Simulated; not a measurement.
What PBE and RPA@PBE cost for W2O5

W2O5 has 7 atoms, and is taken here with a charge of −1 and with spin multiplicity 2. A run at the RPA@PBE/def2-TZVPD level (286 basis functions) needed 27 s, on 4 threads of an Arm Neoverse V2, building on an earlier run.

Neighbour distances: W–W 2.93 Å, W–O 1.75 to 1.94 Å. Single points, run with an electronic-structure code. Settings: def2-TZVPD (286 functions); unrestricted; no search from other starts; core potential; started from an earlier run. Hardware for each run: 4 threads of an Arm Neoverse V2.

Method     Energy (hartree)  Correlation energy (hartree)  Wall time  Notes
PBE-D4     −510.60889        –                             9.5 s      also forces
r²SCAN-D4  −510.77458        –                             21 s
HSE06-D4   −510.41356        –                             20 s
PBE0-D4    −510.43015        –                             17 s
ωB97M-V    −510.55936        –                             2.3 min
PBE-QIDH   −510.12813        –                             31 s       5 frozen orbitals
MP2        −509.59029        −2.07017                      20 s       5 frozen orbitals
RPA@PBE    −510.25814        −2.89758                      27 s       5 frozen orbitals

No ratio to PBE-D4 is drawn for the higher levels, since the runs differ in settings. ⟨S²⟩ of the unrestricted determinant reaches 1.18, against 0.75 for a pure spin state.

The RPA@PBE run was launched with:
    dft run in.yaml --threads 4 --pin off --events-out ev --progress --plain --max-ram 4787MiB

Each time is the wall time of a single run on a host shared with other jobs, which makes it rough. The times of the program are those of a development build of December 2026. The results hold for the settings shown, and need not be converged.
